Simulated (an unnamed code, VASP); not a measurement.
# What PBE and G₀W₀@PBE cost for Na2IBr

The system is a crystal of composition Na2IBr. A run at the G₀W₀@PBE level (4 atoms, 2×2×2 k mesh) took 11 min in VASP, with 1 MPI rank on an Intel Xeon.

Cell: 4 atoms, space group R-3m, edges of 7.599 Å, angles of 33.6°, 29.92 Å³ per atom. Single points, computed with VASP 6.6.1. Settings: no spin polarisation.

| Method | Basis | k mesh | Gap (eV) | Pressure (GPa) | Largest force (eV/Å) | Wall time | Hardware | Notes |
| --- | --- | --- | --- | --- | --- | --- | --- | --- |
| PBE | PAW (Br, I, Na_pv), 520 eV | 8×8×8 | 3.33 | 0.7 | 0.009 | 3.7 min | 1 MPI rank, Intel Xeon Platinum 8488C (Sapphire Rapids) | also forces and stress |
| r²SCAN | PAW (Br, I, Na_pv), 520 eV | 8×8×8 | 4.06 | −0.1 | 0.013 | 17 min | 1 MPI rank, Intel Xeon Platinum 8488C (Sapphire Rapids) | also forces and stress |
| HSE06 | PAW (Br, I, Na_pv), 400 eV | 4×4×4 | 4.35 | 0.2 | 0.013 | 74 min | 1 MPI rank, AMD EPYC (Zen 5) | also forces and stress |
| G₀W₀@PBE | PAW (Br_GW, I_GW, Na_sv_GW), 500 eV | 2×2×2 | 5.05 | – | – | 11 min | 1 MPI rank, Intel Xeon | 329 bands; screening to 60 eV; PRECFOCK = Fast |
| G₀W₀@r²SCAN | PAW (Br_GW, I_GW, Na_sv_GW), 500 eV | 4×4×4 | 5.75 | – | – | 66 min | 1 MPI rank, AMD EPYC (Zen 5) | 175 bands; screening to 100 eV; PRECFOCK = Fast |

On like hardware and at like settings, r²SCAN took about 4.7 times as long as PBE. No ratio to PBE is drawn for HSE06, G₀W₀@PBE or G₀W₀@r²SCAN, since the runs differ in hardware and settings. From PBE to r²SCAN the gap goes from 3.33 to 4.06 eV. The 5.05 eV of G₀W₀@PBE is a quasiparticle gap; its starting point has 3.27 eV. The times of r²SCAN and HSE06 include a first step with PBE, which took 3.9 min and 39 s. Of the 66 min for G₀W₀@r²SCAN, the GW step itself took 34 min.

The cell is the same as above. Single points, computed with the unnamed code. Settings: no spin polarisation.

| Method | Basis | k mesh | Gap (eV) | Pressure (GPa) | Largest force (eV/Å) | Hardware | Notes |
| --- | --- | --- | --- | --- | --- | --- | --- |
| PBE | PAW, 420 eV | 8×8×8 | 3.33 | 0.7 | 0.009 | 2 threads, Arm Neoverse V2 | also forces, stress and bands on a path |
| r²SCAN | PAW, 500 eV | 6×6×6 | 4.05 | 0.0 | 0.004 | 2 threads, Arm Neoverse V2 | also forces and stress |
| HSE06 | PAW, 420 eV | 4×4×4 | 4.37 | 0.3 | 0.013 | 4 threads, Arm Neoverse N1 | also forces, stress, bands on a path and fields on a grid |
| G₀W₀@PBE | PAW, 420 eV | 4×4×4 | 5.44 | – | – | 2 threads, Intel Xeon at 2.5 GHz (Skylake/Cascade Lake) | 450 empty bands; screening to 140 eV; contour deformation |

No ratio to PBE is drawn for r²SCAN, HSE06 or G₀W₀@PBE, since the runs differ in hardware or settings. The 5.44 eV of G₀W₀@PBE is a quasiparticle gap; its starting point has 3.33 eV.

Starting cell: 4 atoms, space group R-3m, edges of 7.695 Å, angles of 33.6°, 31.03 Å³ per atom. Relaxation of cell and atoms, run with VASP 6.6.1. Settings: plane waves to 550 eV with PAW (Br, I, Na_pv); a 6×6×6 k mesh; no spin polarisation. r²SCAN took 70 min with 1 MPI rank on an Intel Xeon. Result: relaxed volume 29.78 Å³/atom, gap 4.06 eV.

The time of r²SCAN includes a first relaxation with PBE, which took 4.1 min.

Each step of the G₀W₀@PBE (VASP) run was launched with `mpirun -np 1 vasp_std > vasp.out`.

Times are wall-clock times, each measured once on a shared host, where other jobs can slow it. The unnamed code was a development build of December 2026. Gaps are read on the k mesh, which can miss the band edges. The 2×2×2 mesh is coarse, and a denser one would cost more. Results belong to these settings; their convergence is not shown here.
